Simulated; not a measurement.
# How long does RPA@PBE take for TiO2?

TiO2 has 3 atoms, and is taken here as neutral and with spin multiplicity 5, which need not be its ground state. A run at the RPA@PBE/def2-SVP level (59 basis functions) finished in 34 s, on 1 thread of an AMD EPYC 7R13 (Zen 3). Every run below took under a minute.

Neighbour distances: Ti–O 1.78 to 1.90 Å. Single points, computed with an electronic-structure code. Settings: def2-SVP (59 functions); unrestricted. Each run used 1 thread of an AMD EPYC 7R13 (Zen 3).

| Method | Energy (hartree) | Correlation energy (hartree) | Wall time | Notes |
| --- | --- | --- | --- | --- |
| PBE | −999.16539 | – | 41 s |  |
| r²SCAN | −999.43972 | – | 58 s |  |
| HF | −997.85960 | – | 20 s |  |
| B3LYP | −999.54775 | – | 13 s |  |
| PBE0 | −999.16946 | – | 14 s |  |
| ωB97M-V | −999.42332 | – | 42 s |  |
| B2PLYP | −999.14542 | – | 49 s | 11 frozen orbitals |
| RPA@PBE | −998.42662 | −0.76528 | 34 s | 11 frozen orbitals |

No ratio to PBE is drawn for the higher levels, because of searches for a lower state.

The RPA@PBE run was launched with `dft run in.yaml --threads 1 --pin off --events-out ev --progress --plain --max-ram 4096MiB --backend cpu`.

Times are wall-clock times, each measured once on a shared host, where other jobs can slow it. The times of the program are those of a development build of December 2026. Unless noted, its times include a search for a lower state from other starts. Results belong to these settings; their convergence is not shown here.
